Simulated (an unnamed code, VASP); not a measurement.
# The cost of calculations on K2LiVF6

The system is a crystal of composition K2LiVF6. A run at the r²SCAN level (10 atoms, 4×4×4 k mesh) finished in 9.1 min in VASP, with 1 MPI rank on an AMD EPYC 7R13 (Zen 3).

Starting cell: 10 atoms, space group Fm-3m, edges of 5.774 Å, angles of 60°, 13.61 Å³ per atom. Relaxation of cell and atoms, computed with the unnamed code. Further output: populations and fields on a grid. Settings: plane waves to 420 eV with PAW; a 6×6×6 k mesh; spin-polarised; PBE-D3(BJ)+U (U = 3.25 eV on V). Result: relaxed volume 13.06 Å³/atom, no gap, net moment 2.00 μB.

Another cell: 10 atoms, space group Fm-3m, edges of 5.668 Å, angles of 60°, 12.88 Å³ per atom. Single point with forces and stress, computed with VASP 6.6.1. Settings: plane waves to 830 eV with PAW (F, K_sv, Li_sv, V_sv); a 4×4×4 k mesh; no spin polarisation. r²SCAN took 9.1 min with 1 MPI rank on an AMD EPYC 7R13 (Zen 3). Result: no gap, pressure −2.0 GPa, largest force 0.255 eV/Å.

The time of r²SCAN includes a first step with PBE, which took 2.3 min.

Each step of the r²SCAN run was launched with `mpirun -np 1 vasp_std > vasp.out`.

Times are wall-clock times, each measured once on a shared host, where other jobs can slow it. The unnamed code was a development build of December 2026. Some runs may not have reached the lowest state. The results hold for the settings shown, and need not be converged.
